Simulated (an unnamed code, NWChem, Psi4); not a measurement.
# How long does CCSD(T) take for C3H8S2?

C3H8S2 (SMILES CCSSC) has 13 atoms, and is taken here as neutral and with spin multiplicity 3, which need not be its ground state. A run at the CCSD(T)/cc-pVDZ level (118 basis functions) took 10 min in the unnamed code, on 1 thread of an Arm Neoverse V1.

Neighbour distances: S–S 2.03 Å, C–S 1.81 to 1.82 Å, C–C 1.51 Å, C–H 1.09 to 1.10 Å. Single points, computed with the unnamed code. Settings: unrestricted. Each one ran with 1 thread of an Arm Neoverse V1.

| Method | Basis | Energy (hartree) | Correlation energy (hartree) | Wall time | Notes |
| --- | --- | --- | --- | --- | --- |
| PBE | cc-pVDZ (118 functions) | −914.85537 | – | 45 s |  |
| revPBE | cc-pVDZ (118 functions) | −915.18843 | – | 45 s |  |
| r²SCAN | cc-pVDZ (118 functions) | −915.23912 | – | 2.2 min |  |
| HF | cc-pVDZ (118 functions) | −913.16407 | – | 41 s |  |
| B3LYP | 6-31G* (99 functions) | −915.36196 | – | 51 s |  |
| PBE0 | cc-pVDZ (118 functions) | −914.94310 | – | 54 s |  |
| MP2 | cc-pVDZ (118 functions) | −913.85265 | −0.68858 | 37 s | 13 frozen orbitals |
| RPA@PBE | cc-pVDZ (118 functions) | −914.30111 | −1.18925 | 80 s | 13 frozen orbitals |
| CCSD(T) | cc-pVDZ (118 functions) | −913.94989 | −0.78582 | 10 min | 13 frozen orbitals |

No ratio to PBE/cc-pVDZ is drawn for the higher levels, because of different settings or searches for a lower state. MP2/cc-pVDZ gives 88 % of the correlation energy of CCSD(T)/cc-pVDZ. The T1 diagnostic reaches 0.059, so coupled cluster is less dependable here than usual.

The geometry is the same as above. Single points, computed with Psi4 1.11. Settings: cc-pVDZ (118 functions); unrestricted.

| Method | Energy (hartree) | Correlation energy (hartree) | Dipole (D) | Notes |
| --- | --- | --- | --- | --- |
| revPBE | −915.18843 | – | 2.38 |  |
| r²SCAN | −915.23916 | – | 2.53 | also forces |
| HF | −913.16380 | – | 3.08 | also forces |
| ωB97M-V | −915.23072 | – | 2.38 |  |
| B2PLYP | −914.92882 | – | – | 13 frozen orbitals; density fitting for correlation |
| MP2 | −913.85283 | −0.68903 | – | 13 frozen orbitals |
| MP3 | −913.91343 | −0.74964 | – | 13 frozen orbitals |

No ratio to revPBE is drawn for the higher levels, because of different hardware or settings or possibly different loads on the hosts.

The geometry is the same as above. Single points, computed with NWChem 7.3.0. Settings: cc-pVDZ (118 functions); unrestricted.

| Method | Energy (hartree) | Correlation energy (hartree) | Dipole (D) | Notes |
| --- | --- | --- | --- | --- |
| r²SCAN | −915.23907 | – | – |  |
| HF | −913.16380 | – | – |  |
| ωB97X | −915.31999 | – | 2.50 |  |
| B2PLYP | −914.92876 | – | – | 13 frozen orbitals |
| MP2 | −913.85283 | −0.68903 | – | 13 frozen orbitals |

The CCSD(T)/cc-pVDZ run was launched with `dft run job.yaml --threads 1 --pin off --max-ram 3480MiB --events-out events.jsonl --progress --plain --runs-dir runs`.

Times are wall-clock times, each measured once on a host shared with other jobs, which makes it rough. The unnamed code was a development build of December 2026, and later builds may differ in speed. Unless noted, its times include a search for a lower state from other starts. The results hold for the settings shown, and need not be converged.
